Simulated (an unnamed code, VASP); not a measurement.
The cost of calculations on CdSnS2

The system is a crystal of composition CdSnS2. A relaxation of cell and atoms at the r²SCAN+rVV10 level (8 atoms, 6×6×6 k mesh) finished in 5.4 min in the unnamed code, on 4 threads of an Arm Neoverse V1.

Starting cell: 8 atoms, space group I-42d, edges of 7.295 Å, angles of 129°, 129° and 75°, 28.55 Å³ per atom. Relaxation of cell and atoms, run with the unnamed code. Settings: plane waves to 500 eV with PAW; a 6×6×6 k mesh; no spin polarisation. r²SCAN+rVV10 took 5.4 min on 4 threads of an Arm Neoverse V1. Result: relaxed volume 24.75 Å³/atom, gap 1.09 eV.

The cell is the same as at the start above. Single point with forces and stress, run with VASP 6.6.1. Settings: plane waves to 500 eV with PAW (Cd, S, Sn_d); a 6×6×6 k mesh; no spin polarisation; PBEsol. Result: gap 0.72 eV, pressure 0.2 GPa, largest force 0.032 eV/Å.

The r²SCAN+rVV10 run was launched with:
    dft run input.yaml --threads 4 --pin off --max-ram 4608MiB --backend cpu --events-out ev --progress --plain --runs-dir out

Each time is the wall time of a single run on a host shared with other jobs, which makes it rough. The times of the unnamed code are those of a development build of December 2026. Gaps are read on the k mesh, which can miss the band edges. Results belong to these settings; their convergence is not shown here.
